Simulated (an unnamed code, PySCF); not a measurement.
# C4H7BrO: results and run times by method

C4H7BrO (SMILES COC=CCBr) has 13 atoms, and is taken here as neutral and with spin multiplicity 1.

Neighbour distances: C–Br 1.99 Å, C–O 1.34 to 1.41 Å, C–C 1.33 to 1.48 Å, C–H 1.08 to 1.09 Å. Single points, computed with the unnamed code. Each one ran with 4 threads of an Arm Neoverse V1.

| Method | Basis | Energy (hartree) | Wall time | Notes |
| --- | --- | --- | --- | --- |
| r²SCAN-D4 | def2-SVP (137 functions) | −2805.35886 | 1.9 s | no search from other starts |
| HF | STO-3G (50 functions) | −2772.16491 | 0.20 s |  |

No ratio is drawn from the two times, since the runs differ in settings.

Neighbour distances: C–Br 1.99 Å, C–O 1.34 to 1.41 Å, C–C 1.33 to 1.48 Å, C–H 1.08 to 1.09 Å. NMR calculation with field gradients, computed with PySCF 2.14.0 (with in-house routines). Settings: pcSseg-1 (161 functions); density fitting; PBE0. Result: mean C shielding 94.8 ppm, mean H shielding 27.22 ppm, HOMO–LUMO gap 6.35 eV.

The r²SCAN-D4/def2-SVP run was launched with `dft run input.yaml --threads 4 --pin off --max-ram 7830MiB --events-out events.jsonl --progress --plain --runs-dir runs`.

Times are wall-clock times, each measured once on a shared host, where other jobs can slow it. The unnamed code was a development build of December 2026, and later builds may differ in speed. Unless noted, its times include a search for a lower state from other starts. The results hold for the settings shown, and need not be converged.
